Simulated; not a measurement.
# The cost of calculations on C3H4Se

C3H4Se (SMILES C=CC=[Se]) has 8 atoms, and is taken here as neutral and with spin multiplicity 1. A run at the CCSD(T)/def2-TZVPP level (197 basis functions) finished in 51 s, on 2 threads of an Intel Xeon 6975P-C (Granite Rapids). Every run below took under a minute.

Neighbour distances: C–Se 1.76 Å, C–C 1.34 to 1.45 Å, C–H 1.08 to 1.09 Å. Single points, computed with an electronic-structure code. Each run used 2 threads of an Intel Xeon 6975P-C (Granite Rapids).

| Method | Basis | Energy (hartree) | Correlation energy (hartree) | HOMO–LUMO gap (eV) | Dipole (D) | Wall time | Notes |
| --- | --- | --- | --- | --- | --- | --- | --- |
| LDA | def2-TZVPP (197 functions) | −2513.75277 | – | 1.19 | – | 0.95 s |  |
| revPBE-D4 | def2-TZVPP (197 functions) | −2518.06129 | – | 1.28 | – | 1.6 s |  |
| B97M-V | def2-TZVPP (197 functions) | −2517.83519 | – | 1.72 | – | 5.5 s |  |
| r²SCAN-D4 | def2-TZVPP (197 functions) | −2518.18625 | – | 1.50 | 2.61 | 3.3 s | also forces |
| HSE06-D4 | def2-TZVPP (197 functions) | −2517.83883 | – | 2.42 | – | 3.2 s |  |
| LC-ωPBE | def2-TZVPP (197 functions) | −2517.84156 | – | 7.93 | – | 2.8 s |  |
| PBE0-D4 | def2-TZVPP (197 functions) | −2517.84278 | – | 3.19 | – | 1.9 s |  |
| B2PLYP | def2-TZVPP (197 functions) | −2517.78523 | – | – | – | 6.5 s | 12 frozen orbitals |
| MP2 | def2-QZVPP (380 functions) | −2516.89954 | −1.08324 | – | – | 30 s | 12 frozen orbitals |
| RPA@PBE | def2-TZVPP (197 functions) | −2516.90867 | −1.19226 | – | – | 5.0 s | 12 frozen orbitals |
| CCSD(T) | def2-TZVPP (197 functions) | −2516.57581 | −0.81184 | – | – | 51 s | 12 frozen orbitals |

On like hardware and at like settings, B2PLYP/def2-TZVPP took about 4.1 times as long as revPBE-D4/def2-TZVPP, RPA@PBE/def2-TZVPP about 3.1 times and CCSD(T)/def2-TZVPP about 32 times. No ratio to revPBE-D4/def2-TZVPP is drawn for r²SCAN-D4/def2-TZVPP or MP2/def2-QZVPP, since the runs differ in settings.

The CCSD(T)/def2-TZVPP run was launched with `dft run in.yaml --threads 2 --pin off --events-out ev --progress --plain --max-ram 4352MiB`.

Times are wall-clock times, each measured once on a host shared with other jobs, which makes it rough. The program was a development build of December 2026, and later builds may differ in speed. Unless noted, its times include a search for a lower state from other starts. The results hold for the settings shown, and need not be converged.
